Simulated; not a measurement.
# AlSi11O23 at 3 levels of theory: results, times and hardware

The system is a supercell of composition AlSi11O23 with a charge of −1 per cell. A run at the HSE06 level (35 atoms, 1×1×1 shifted k mesh) finished in 18 s, on 8 threads of an AMD EPYC 7R43 (Zen 3), building on an earlier run.

Cell: 35 atoms, edges of 7.454, 7.454 and 10.042 Å, angles of 70.3°, 70.3° and 71.4°, 13.75 Å³ per atom. Single points with forces, computed with an electronic-structure code. Settings: a 1×1×1 shifted k mesh; no spin polarisation. Hardware for each run: 8 threads of an AMD EPYC 7R43 (Zen 3).

| Method | Basis | Gap (eV) | Largest force (eV/Å) | Wall time | Notes |
| --- | --- | --- | --- | --- | --- |
| PBE | PAW (an earlier set), 550 eV | 4.87 | 0.032 | 3.0 s |  |
| r²SCAN | PAW (an earlier set), 500 eV | 5.33 | 0.446 | 4.1 s |  |
| HSE06 | PAW (an earlier set), 420 eV | 6.22 | 0.531 | 18 s | started from an earlier run; also populations and analysis of states |

No ratio to PBE is drawn for r²SCAN or HSE06, since the runs differ in settings.

The HSE06 run was launched with `dft run input.yaml --threads 8 --pin off --max-ram 19783MiB --backend cpu --events-out ev --progress --plain --runs-dir out`.

Each time is the wall time of a single run on a host shared with other jobs, which makes it rough. The times of the program are those of a development build of December 2026. Gaps lie between the cell's highest filled and lowest empty level on the k mesh. The 1×1×1 mesh is coarse, and a denser one would cost more. The results hold for the settings shown, and need not be converged.
